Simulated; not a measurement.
# CH4ClSn at 6 levels of theory: results, times and hardware

CH4ClSn has 7 atoms, and is taken here with a charge of +1 and with spin multiplicity 1. A run at the CCSD(T)/def2-TZVPP level (179 basis functions) finished in 66 s, on 2 threads of an Arm Neoverse V2. Every run below took under five minutes.

Neighbour distances: Sn–C 2.24 Å, C–Cl 1.61 Å, Sn–H 1.69 Å, C–H 1.10 Å. Single points, run with an electronic-structure code. Settings: def2-TZVPP (179 functions); core potential. Each run used 2 threads of an Arm Neoverse V2.
- PBE-D4: 2.1 s; energy −714.41270 hartree
- r²SCAN-D4: 4.4 s; energy −714.67970 hartree
- B3LYP-D4: 2.7 s; energy −714.75575 hartree
- PBE0-D4: 3.0 s; energy −714.46099 hartree, HOMO–LUMO gap 4.44 eV
- ωB97M-V: 9.5 s; energy −714.55635 hartree
- CCSD(T) (10 frozen orbitals): 66 s; energy −713.43912 hartree, correlation energy −0.72050 hartree

At the same numerical settings on the same kind of machine, r²SCAN-D4 took about 2.1 times as long as PBE-D4, ωB97M-V about 4.5 times and CCSD(T) about 31 times.

The CCSD(T) run was launched with `dft run in.yaml --threads 2 --pin off --events-out ev --progress --plain --max-ram 4352MiB`.

Each time is the wall time of a single run on a host shared with other jobs, which makes it rough. The program was a development build of December 2026, and later builds may differ in speed. Unless noted, its times include a search for a lower state from other starts. The results hold for the settings shown, and need not be converged.
